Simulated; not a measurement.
# The cost of calculations on CH4ClS

CH4ClS has 7 atoms, and is taken here with a charge of −1 and with spin multiplicity 1. A run at the CCSD(T)/def2-TZVPPD level (207 basis functions) finished in 61 s, on 2 threads of an Intel Xeon Platinum 8259CL (Cascade Lake). Every run below took under five minutes.

Neighbour distances: C–Cl 1.82 Å, S–H 1.35 Å, C–H 1.08 Å. No bond of normal length joins CH3Cl and HS, which come within 3.08 Å. Single points, computed with an electronic-structure code. Hardware for each run: 2 threads of an Intel Xeon Platinum 8259CL (Cascade Lake).

| Method | Basis | Energy (hartree) | Correlation energy (hartree) | HOMO–LUMO gap (eV) | Wall time | Notes |
| --- | --- | --- | --- | --- | --- | --- |
| BLYP-D4 | def2-TZVPPD (207 functions) | −898.97329 | – | – | 3.2 s |  |
| PBE-D4 | def2-TZVPPD (207 functions) | −898.57803 | – | – | 3.3 s |  |
| B97M-V | def2-TZVPPD (207 functions) | −898.77178 | – | – | 9.5 s |  |
| r²SCAN-D4 | def2-TZVPPD (207 functions) | −898.90713 | – | – | 5.5 s |  |
| HF | STO-3G (27 functions) | −887.24559 | – | – | 0.15 s |  |
| B3LYP-D4 | def2-TZVPPD (207 functions) | −899.04255 | – | – | 4.6 s |  |
| PBE0-D4 | def2-TZVPPD (207 functions) | −898.65188 | – | 3.73 | 4.6 s |  |
| ωB97M-V | def2-TZVPPD (207 functions) | −898.91543 | – | – | 9.5 s |  |
| B2PLYP | def2-TZVPPD (207 functions) | −898.69525 | – | – | 7.5 s | 11 frozen orbitals |
| MP2 | def2-QZVPPD (353 functions) | −897.93901 | −0.62225 | – | 20 s | 11 frozen orbitals |
| RPA@PBE | def2-TZVPPD (207 functions) | −898.23677 | −0.98410 | – | 9.0 s | 11 frozen orbitals |
| CCSD(T) | def2-TZVPPD (207 functions) | −897.94370 | −0.65172 | – | 61 s | 11 frozen orbitals |

At the same numerical settings on the same kind of machine, B2PLYP/def2-TZVPPD took about 2.3 times as long as PBE-D4/def2-TZVPPD, RPA@PBE/def2-TZVPPD about 2.7 times and CCSD(T)/def2-TZVPPD about 18 times. No ratio to PBE-D4/def2-TZVPPD is drawn for MP2/def2-QZVPPD, since the runs differ in settings.

The CCSD(T)/def2-TZVPPD run was launched with `dft run in.yaml --threads 2 --pin off --events-out ev --progress --plain --max-ram 4352MiB`.

Times are wall-clock times, each measured once on a host shared with other jobs, which makes it rough. The program was a development build of December 2026, and later builds may differ in speed. Unless noted, its times include a search for a lower state from other starts. The results hold for the settings shown, and need not be converged.
